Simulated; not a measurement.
C11H10O3Ti at 4 levels of theory: results, times and hardware

C11H10O3Ti has 25 atoms, and is taken here with a charge of −1 and with spin multiplicity 2. A run at the PBE0-D4/def2-TZVP level (539 basis functions) took 7.0 s, on one NVIDIA H100 GPU and 2 threads of an AMD EPYC 7R13 (Zen 3). Every run below took under a minute.

Neighbour distances include: Ti–O 1.93 Å, Ti–C 2.37 to 2.41 Å, C–O 1.20 to 1.35 Å, C–C 1.41 to 1.42 Å. Single points, computed with an electronic-structure code. Settings: def2-TZVP (539 functions); unrestricted; no search from other starts; density fitting. Each one ran with one NVIDIA H100 GPU and 2 threads of an AMD EPYC 7R13 (Zen 3).

Method      Energy (hartree)  Wall time  Notes
PBE-D4      −1499.82590       12 s       started from an earlier run
PBE0-D4     −1499.86709       7.0 s
r²SCANh-D4  −1500.37923       6.0 s      started from an earlier run

No ratio to PBE-D4 is drawn for PBE0-D4 or r²SCANh-D4, because of different settings or a start from an earlier run. The highest filled level lies above zero in at least one run, where the extra charge is then held only by the finite basis.

The starting geometry is the same as above. Geometry optimisation, run with an electronic-structure code. Settings: def2-SVP (277 functions); unrestricted; no search from other starts. r²SCAN-D4 took 42 s on one NVIDIA H100 GPU and 2 threads of an AMD EPYC 7R13 (Zen 3). Result: energy −1499.59474 hartree.

The highest filled level lies above zero in at least one run, where the extra charge is then held only by the finite basis.

The PBE0-D4/def2-TZVP run was launched with:
    dft run in.yaml --threads 2 --pin off --events-out ev --progress --plain --max-ram 32768MiB --backend cuda --devices 0, --max-vram 18GiB

Each time is the wall time of a single run on a shared host, where other jobs can slow it. Other jobs may have used the GPU too. The program was a development build of December 2026, and later builds may differ in speed. Results belong to these settings; their convergence is not shown here.
